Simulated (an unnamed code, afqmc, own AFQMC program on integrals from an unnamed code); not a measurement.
# CH2B at 15 levels of theory: results, times and hardware

CH2B has 4 atoms, and is taken here as neutral and with spin multiplicity 4, which need not be its ground state. A run at the CCSDT(Q)/cc-pVTZ level (88 basis functions) finished in 6.0 s in the unnamed code, on one NVIDIA H100 GPU and 2 threads of an AMD EPYC 7R13 (Zen 3).

Neighbour distances: B–C 1.38 Å, C–H 1.09 Å. Single points, run with the unnamed code.

| Method | Basis | Energy (hartree) | Correlation energy (hartree) | Wall time | Hardware | Notes |
| --- | --- | --- | --- | --- | --- | --- |
| PBE | cc-pVTZ (88 functions) | −63.83175 | – | 1.5 s | 1 × NVIDIA H100 + 2 threads, AMD EPYC 7R13 (Zen 3) | unrestricted |
| r²SCAN | cc-pVTZ (88 functions) | −63.89970 | – | 1.5 s | 1 × NVIDIA H100 + 2 threads, AMD EPYC 7R13 (Zen 3) | unrestricted |
| HF | cc-pVTZ (88 functions) | −63.55260 | – | 0.55 s | 1 thread, AMD EPYC 7R13 (Zen 3) | unrestricted |
| B3LYP | cc-pVTZ (88 functions) | −63.93797 | – | 1.4 s | 1 × NVIDIA H100 + 2 threads, AMD EPYC 7R13 (Zen 3) | unrestricted |
| PBE0 | cc-pVTZ (88 functions) | −63.84834 | – | 1.3 s | 1 × NVIDIA H100 + 2 threads, AMD EPYC 7R13 (Zen 3) | unrestricted |
| ωB97M-V | cc-pVTZ (88 functions) | −63.89101 | – | 1.7 s | 1 × NVIDIA H100 + 2 threads, AMD EPYC 7R13 (Zen 3) | unrestricted |
| B2PLYP | cc-pVTZ (88 functions) | −63.86495 | – | 1.3 s | 1 × NVIDIA H100 + 2 threads, AMD EPYC 7R13 (Zen 3) | 2 frozen orbitals; unrestricted |
| RPA@PBE | cc-pVTZ (88 functions) | −63.90969 | −0.37149 | 1.5 s | 1 × NVIDIA H100 + 2 threads, AMD EPYC 7R13 (Zen 3) | 2 frozen orbitals; unrestricted |
| CCSD(T) | cc-pVTZ (88 functions) | −63.77062 | −0.21802 | 2.0 s | 1 × NVIDIA H100 + 2 threads, AMD EPYC 7R13 (Zen 3) | 2 frozen orbitals; unrestricted |
| CCSD(T) | def2-QZVPPD (192 functions) | −63.78656 | −0.22915 | 15 s | 1 × NVIDIA H100 + 1 thread, AMD EPYC 7R13 (Zen 3) | 2 frozen orbitals; unrestricted |
| CCSDT(Q) | cc-pVTZ (88 functions) | −63.77164 | −0.21904 | 6.0 s | 1 × NVIDIA H100 + 2 threads, AMD EPYC 7R13 (Zen 3) | 2 frozen orbitals; unrestricted |
| CCSDTQ | cc-pVDZ (38 functions) | −63.71631 | −0.18176 | 31 s | 1 × NVIDIA H100 + 2 threads, AMD EPYC 7R13 (Zen 3) | 2 frozen orbitals; restricted open-shell |

No ratio to PBE/cc-pVTZ is drawn for the higher levels, because of different hardware or settings or searches for a lower state. CCSDT(Q)/cc-pVTZ lies 1.02 millihartree below CCSD(T)/cc-pVTZ. A busy host probably lengthened the run of CCSDTQ/cc-pVDZ.

Another geometry was used too. Neighbour distances: B–C 1.51 Å, C–H 1.09 Å. The geometry need not be a minimum. Single points, run with the unnamed code. Settings: 6-31G (22 functions).

| Method | Energy (hartree) | Correlation energy (hartree) | Wall time | Hardware | Notes |
| --- | --- | --- | --- | --- | --- |
| PBE | −63.80992 | – | 0.30 s | 1 thread, Intel Xeon Platinum 8581C (Emerald Rapids) | unrestricted |
| MP2 | −63.61484 | −0.09064 | 0.12 s | 1 thread, Intel Xeon Platinum 8581C (Emerald Rapids) | 2 frozen orbitals; unrestricted |
| FIC-NEVPT4(SD)(3,8) | −63.63544 | – | 1.6 s | 1 thread, Arm Neoverse V1 | frozen core; restricted open-shell |
| full CI | −63.63893 | – | 1.8 min | 1 thread, Intel Xeon Platinum 8581C (Emerald Rapids) | 2 frozen orbitals; restricted open-shell |

No ratio to PBE is drawn for MP2, FIC-NEVPT4(SD)(3,8) or full CI, because of different hardware or settings or searches for a lower state.

Neighbour distances: B–C 1.38 Å, C–H 1.09 Å. Single points, run with afqmc (an in-house AFQMC program). Settings: unrestricted; 9 correlated electrons; integrals made beforehand.

| Method | Basis | Energy (hartree) | Hardware | Notes |
| --- | --- | --- | --- | --- |
| AFQMC/CISD | cc-pVDZ (38 functions) | −63.71642 | 1 thread, Arm Neoverse V1 | phaseless, with the CISD trial state; statistical error 0.21 millihartree |
| AFQMC/CISD | cc-pVTZ (88 functions) | −63.77143 | 1 × NVIDIA H100 + 2 threads, AMD EPYC 7R13 (Zen 3) | phaseless, with the CISD trial state; statistical error 0.17 millihartree |

The CCSDT(Q)/cc-pVTZ run was launched with `dft run in.yaml --threads 2 --pin off --events-out ev --progress --plain --max-ram 15360MiB --backend cuda --devices 0, --max-vram 18GiB`.

Each time is the wall time of a single run on a host shared with other jobs, which makes it rough. Other jobs may have used the GPU too. The times of the unnamed code are those of a development build of December 2026. Unless noted, its times include a search for a lower state from other starts. The results hold for the settings shown, and need not be converged.
